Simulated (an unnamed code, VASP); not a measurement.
# What PBE and r²SCAN cost for LiIn

The system is a crystal of composition LiIn. A run at the r²SCAN level (4 atoms, 4×4×4 k mesh) took 5.3 min in VASP, with 1 MPI rank on an AMD EPYC (Zen 3).

Starting cell: 2 atoms, space group P4/mmm, edges of 3.125, 3.125 and 4.096 Å, angles of 90°, 20.00 Å³ per atom. Relaxation of cell and atoms, run with the unnamed code. Settings: plane waves to 420 eV with PAW; an 18×18×14 k mesh; no spin polarisation; PBE. Result: relaxed volume 19.71 Å³/atom, no gap.

Another cell: 4 atoms, space group P4/mmm, edges of 4.481, 4.481 and 4.297 Å, angles of 90°, 21.57 Å³ per atom. Single point with forces, stress and fields on a grid, computed with VASP 6.6.1. Settings: plane waves to 830 eV with PAW (In_d, Li_sv); a 4×4×4 k mesh; no spin polarisation. r²SCAN took 5.3 min with 1 MPI rank on an AMD EPYC (Zen 3). Result: no gap, pressure −2.2 GPa.

The time of r²SCAN includes a first step with PBE, which took 51 s.

Each step of the r²SCAN run was launched with `mpirun -np 1 vasp_std > vasp.out`.

Each time is the wall time of a single run on a shared host, where other jobs can slow it. Results belong to these settings; their convergence is not shown here.
